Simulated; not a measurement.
CH8SSiSn: results and run times by method

CH8SSiSn (SMILES [CH3][SnH2][SiH2]S) has 12 atoms, and is taken here as neutral and with spin multiplicity 1. A run at the CCSD(T)/def2-TZVPP level (277 basis functions) took 4.0 min, on 4 threads of an Arm Neoverse V2. Every run below took under five minutes.

Neighbour distances include: Sn–Si 2.57 Å, Sn–C 2.14 Å, Si–S 2.15 Å, Sn–H 1.71 Å. Single points, run with an electronic-structure code. Settings: core potential. Each one ran with 4 threads of an Arm Neoverse V2.

Method     Basis                       Energy (hartree)  Correlation energy (hartree)  HOMO–LUMO gap (eV)  Dipole (D)  Wall time  Notes
PBE-D4     def2-TZVPP (277 functions)  −944.57400        –                             4.83                0.93        2.7 s      also forces
r²SCAN-D4  def2-TZVPP (277 functions)  −944.96045        –                             5.36                0.95        5.5 s      also forces
B3LYP-D4   def2-TZVPP (277 functions)  −945.09586        –                             6.34                0.92        6.0 s      also forces
PBE0-D4    def2-TZVPP (277 functions)  −944.65906        –                             6.73                –           3.6 s
ωB97X-V    def2-TZVPP (277 functions)  −944.82501        –                             10.87               –           9.0 s
B2PLYP     def2-TZVPP (277 functions)  −944.45288        –                             –                   –           6.0 s      15 frozen orbitals
MP2        def2-QZVPP (519 functions)  −943.49272        −1.07270                      –                   –           23 s       15 frozen orbitals
CCSD(T)    def2-TZVPP (277 functions)  −943.30533        −0.90922                      –                   –           4.0 min    15 frozen orbitals

On like hardware and at like settings, r²SCAN-D4/def2-TZVPP took about 2.1 times as long as PBE-D4/def2-TZVPP, and B3LYP-D4/def2-TZVPP about 2.3 times. No ratio to PBE-D4/def2-TZVPP is drawn for the other higher levels, since the runs differ in settings.

The CCSD(T)/def2-TZVPP run was launched with:
    dft run in.yaml --threads 4 --pin off --events-out ev --progress --plain --max-ram 10444MiB

Times are wall-clock times, each measured once on a host shared with other jobs, which makes it rough. The times of the program are those of a development build of December 2026. Unless noted, its times include a search for a lower state from other starts. The results hold for the settings shown, and need not be converged.
